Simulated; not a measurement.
# How long does HSE06 take for TaB31N32?

The system is a supercell of composition TaB31N32 with a charge of −1 per cell. A run at the HSE06 level (64 atoms, 1×1×1 shifted k mesh) needed 9.3 s, on one NVIDIA GB200 GPU and 8 threads of an Arm Neoverse V2. Every run below took under a minute.

Cell: 64 atoms, edges of 7.212 Å, angles of 90°, 5.86 Å³ per atom. Single point with forces, populations and analysis of states, run with an electronic-structure code. Settings: plane waves to 420 eV with PAW; a 1×1×1 shifted k mesh; spin-polarised; symmetry off. HSE06 took 9.3 s on one NVIDIA GB200 GPU and 8 threads of an Arm Neoverse V2. Result: gap 1.46 eV, largest force 0.331 eV/Å, net moment 1.00 μB.

Starting cell: 64 atoms, edges of 7.212 Å, angles of 90°, 5.86 Å³ per atom. Its atoms' positions may differ from those above. Relaxation of the atoms, computed with an electronic-structure code. Further output: populations. Settings: plane waves to 420 eV with PAW; a 1×1×1 shifted k mesh; spin-polarised; symmetry off. PBEsol took 12 s on one NVIDIA GB200 GPU and 8 threads of an Arm Neoverse V2. Result: gap 0.50 eV, net moment 1.00 μB.

The HSE06 run was launched with `dft run in.yaml --threads 8 --pin off --max-ram 118750MiB --runs-dir r --events-out ev --progress --plain --backend cuda --devices 0, --max-vram 170GiB`.

Times are wall-clock times, each measured once on a shared host, where other jobs can slow it. Other jobs may have used the GPU too. The program was a development build of December 2026, and later builds may differ in speed. With spin, its times can include a search for a lower state. Gaps lie between the cell's highest filled and lowest empty level on the k mesh. The 1×1×1 mesh is coarse, and a denser one would cost more. Results belong to these settings; their convergence is not shown here.
